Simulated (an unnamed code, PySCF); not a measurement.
# How long does MP2 take for C2H8N2Si2?

C2H8N2Si2 (SMILES C[SiH](C#N)N[SiH3]) has 14 atoms, and is taken here as neutral and with spin multiplicity 1. A run at the MP2/def2-TZVPP level (320 basis functions) took 14 s in the unnamed code, on 2 threads of an Arm Neoverse V2.

Neighbour distances include: Si–N 1.73 to 1.75 Å, Si–C 1.86 to 1.88 Å, C–N 1.16 Å, Si–H 1.49 to 1.50 Å. NMR calculations, run with PySCF 2.14.0 (with in-house routines). Settings: density fitting. Each run used 1 thread of an Arm Neoverse N1.
- KT2 (pcSseg-2, 342 functions): mean C shielding 122.7 ppm, mean H shielding 28.57 ppm, HOMO–LUMO gap 5.05 eV
- PBE0 (pcSseg-1, 156 functions; continuum solvent, dimethylsulfoxide): mean C shielding 118.3 ppm, mean H shielding 28.60 ppm, HOMO–LUMO gap 7.24 eV

Another geometry was used too. Neighbour distances include: Si–N 1.74 to 1.75 Å, Si–C 1.87 to 1.88 Å, C–N 1.16 Å, Si–H 1.49 Å. Single points, run with the unnamed code. Hardware for each run: 2 threads of an Arm Neoverse V2.
- MP2 (def2-TZVPP, 320 functions; 14 frozen orbitals): 14 s; energy −768.30081 hartree, correlation energy −0.96933 hartree
- CCSD(T) (def2-SVP, 132 functions; 14 frozen orbitals): 28 s; energy −767.77385 hartree, correlation energy −0.87404 hartree

No ratio is drawn from the two times, since the runs differ in settings.

Another geometry was used too. Neighbour distances include: Si–N 1.73 to 1.74 Å, Si–C 1.87 to 1.89 Å, C–N 1.15 Å, Si–H 1.46 to 1.47 Å. Single point, run with the unnamed code. Settings: def2-SVP (132 functions); no search from other starts. r²SCAN-D4 took 3.3 s on 2 threads of an Arm Neoverse V2. Result: energy −769.06814 hartree, HOMO–LUMO gap 5.58 eV.

The MP2/def2-TZVPP run was launched with `dft run input.yaml --threads 2 --pin off --max-ram 5220MiB --events-out events.jsonl --progress --plain --runs-dir runs`.

Each time is the wall time of a single run on a shared host, where other jobs can slow it. The unnamed code was a development build of December 2026, and later builds may differ in speed. Unless noted, its times include a search for a lower state from other starts. The results hold for the settings shown, and need not be converged.
